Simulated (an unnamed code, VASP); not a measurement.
# Rh9Al9 at 2 levels of theory: results, times and hardware

The system is a slab of composition Rh9Al9. A relaxation of the atoms at the r²SCAN+rVV10 level (18 atoms, 12×10×1 k mesh) took 11 min in the unnamed code, on 4 threads of an Intel Xeon Platinum 8259CL (Cascade Lake).

Starting cell: 18 atoms, edges of 4.201, 5.145 and 23.701 Å, angles of 90°. Relaxation of the atoms, run with the unnamed code. Further output: fields on a grid. Settings: plane waves to 500 eV with PAW (an earlier set); a 12×10×1 k mesh; no spin polarisation. r²SCAN+rVV10 took 11 min on 4 threads of an Intel Xeon Platinum 8259CL (Cascade Lake). Result: no gap.

Another structure of this composition, at the start: 18 atoms, edges of 4.162, 5.097 and 23.611 Å, angles of 90°. Relaxation of the atoms, computed with VASP 6.6.1. Settings: plane waves to 450 eV with PAW (Al, Rh_pv); a 7×5×1 k mesh; no spin polarisation; PBEsol-D3(BJ). Result: no gap.

The r²SCAN+rVV10 run was launched with `dft run input.yaml --threads 4 --pin off --max-ram 10240MiB --backend cpu --events-out ev --progress --plain --runs-dir out`.

Each time is the wall time of a single run on a shared host, where other jobs can slow it. The unnamed code was a development build of December 2026, and later builds may differ in speed. The results hold for the settings shown, and need not be converged.
